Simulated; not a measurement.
# What r²SCAN and CCSD(T) cost for C5H6Se2

C5H6Se2 (SMILES C[Se]c1cc[se]c1) has 13 atoms, and is taken here as neutral and with spin multiplicity 1. A run at the CCSD(T)/def2-SVP level (164 basis functions) needed 81 s, on 4 threads of an Arm Neoverse V1. Every run below took under five minutes.

Neighbour distances: C–Se 1.87 to 1.97 Å, C–C 1.38 to 1.44 Å, C–H 1.10 to 1.11 Å. Single points, computed with an electronic-structure code. Each one ran with 4 threads of an Arm Neoverse V1.
- MP2 (def2-TZVPP, 335 functions; 23 frozen orbitals): 16 s; energy −4993.91503 hartree, correlation energy −1.36503 hartree
- CCSD(T) (def2-SVP, 164 functions; 23 frozen orbitals): 81 s; energy −4992.96281 hartree, correlation energy −1.22342 hartree

No ratio is drawn from the two times, since the runs differ in settings.

Another geometry was used too. Neighbour distances: C–Se 1.85 to 1.96 Å, C–C 1.36 to 1.42 Å, C–H 1.07 to 1.09 Å. Single point, run with an electronic-structure code. Settings: def2-SVP (164 functions); no search from other starts. r²SCAN-D4 took 3.0 s on 4 threads of an Arm Neoverse V1. Result: energy −4996.37215 hartree.

The CCSD(T)/def2-SVP run was launched with `dft run input.yaml --threads 4 --pin off --max-ram 7830MiB --events-out events.jsonl --progress --plain --runs-dir runs`.

Times are wall-clock times, each measured once on a host shared with other jobs, which makes it rough. The program was a development build of December 2026, and later builds may differ in speed. Unless noted, its times include a search for a lower state from other starts. The results hold for the settings shown, and need not be converged.
